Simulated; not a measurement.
# How long does r²SCAN take for LiHg?

The system is a crystal of composition LiHg. A relaxation of cell and atoms at the r²SCAN level (2 atoms, 10×10×10 k mesh) took 22 s, on 1 thread of an Arm Neoverse N1. Every run below took under a minute.

Starting cell: 2 atoms, space group Pm-3m, edges of 3.287 Å, angles of 90°, 17.76 Å³ per atom. Relaxations of cell and atoms, computed with an electronic-structure code. Settings: no spin polarisation.
- BLYP (all-electron LAPW; 8×8×8 mesh): 16 s on 1 thread of an Arm Neoverse V2; relaxed volume 20.49 Å³/atom, no gap
- PBE (all-electron LAPW; 8×8×8 mesh): 14 s on 1 thread of an Arm Neoverse V2; relaxed volume 18.85 Å³/atom, no gap
- r²SCAN (plane waves to 500 eV with PAW; 10×10×10 mesh; also fields on a grid and field gradients): 22 s on 1 thread of an Arm Neoverse N1; relaxed volume 17.79 Å³/atom, no gap

No ratio to PBE is drawn for r²SCAN, since the runs differ in hardware and settings.

The r²SCAN run was launched with `dft run input.yaml --threads 1 --pin off --max-ram 2048MiB --backend cpu --events-out ev --progress --plain --runs-dir out`.

Times are wall-clock times, each measured once on a shared host, where other jobs can slow it. The program was a development build of December 2026, and later builds may differ in speed. Results belong to these settings; their convergence is not shown here.
